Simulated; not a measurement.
# InHSO: results and run times by method

InHSO has 4 atoms, and is taken here as neutral and with spin multiplicity 1. A run at the CCSD(T)/def2-TZVPP level (137 basis functions) needed 63 s, on 1 thread of an Intel Xeon at 2.5 GHz (Skylake/Cascade Lake). Every run below took under five minutes.

Neighbour distances: In–S 2.58 Å, In–O 2.57 Å, S–O 1.79 Å, O–H 0.97 Å. Single points, run with an electronic-structure code. Settings: core potential. Each run used 1 thread of an Intel Xeon at 2.5 GHz (Skylake/Cascade Lake).
- PBE0 (def2-TZVPD, 151 functions; also forces): 10 s; energy −664.00059 hartree, HOMO–LUMO gap 4.53 eV, dipole 2.91 D
- CCSD(T) (def2-TZVPP, 137 functions; 10 frozen orbitals): 63 s; energy −662.96844 hartree, correlation energy −0.72301 hartree

No cost ratio is given, since the runs differ in settings.

Another geometry was used too. Neighbour distances: In–S 2.55 Å, In–O 2.44 Å, S–O 1.79 Å, O–H 0.96 Å. Single point, computed with an electronic-structure code. Settings: def2-SVP (63 functions); no search from other starts; core potential. r²SCAN-D4 took 2.8 s on 1 thread of an Intel Xeon at 2.5 GHz (Skylake/Cascade Lake). Result: energy −663.97893 hartree.

The CCSD(T)/def2-TZVPP run was launched with `dft run input.yaml --threads 1 --pin off --max-ram 2610MiB --events-out events.jsonl --progress --plain --runs-dir runs`.

Times are wall-clock times, each measured once on a host shared with other jobs, which makes it rough. The times of the program are those of a development build of December 2026. Unless noted, its times include a search for a lower state from other starts. The results hold for the settings shown, and need not be converged.
